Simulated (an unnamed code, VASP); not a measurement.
# How long does r²SCAN take for B2SnSe4?

The system is a crystal of composition B2SnSe4. A relaxation of cell and atoms at the r²SCAN+rVV10 level (7 atoms, 6×6×6 k mesh) needed 61 min in VASP, with 1 MPI rank on an Intel Xeon.

Starting cell: 7 atoms, space group I-4, edges of 5.835 Å, angles of 116.4°, 116.4° and 96.3°, 21.01 Å³ per atom. Relaxation of cell and atoms, computed with VASP 6.6.1. Settings: plane waves to 550 eV with PAW (B, Se, Sn_d); a 6×6×6 k mesh; no spin polarisation. r²SCAN+rVV10 took 61 min with 1 MPI rank on an Intel Xeon. Result: relaxed volume 21.35 Å³/atom, gap 1.48 eV.

The time of r²SCAN+rVV10 includes a first relaxation with PBE, which took 12 min.

Starting cell: 7 atoms, space group I-4, edges of 6.659 Å, angles of 128.8°, 128.8° and 75.4°, 24.96 Å³ per atom. Relaxation of cell and atoms, run with the unnamed code. Settings: plane waves to 420 eV with PAW; a 6×6×6 k mesh; no spin polarisation; PBEsol. Result: relaxed volume 21.01 Å³/atom, gap 1.25 eV.

Each step of the r²SCAN+rVV10 run was launched with `mpirun -np 1 vasp_std > vasp.out`.

Times are wall-clock times, each measured once on a host shared with other jobs, which makes it rough. Gaps are read on the k mesh, which can miss the band edges. Results belong to these settings; their convergence is not shown here.
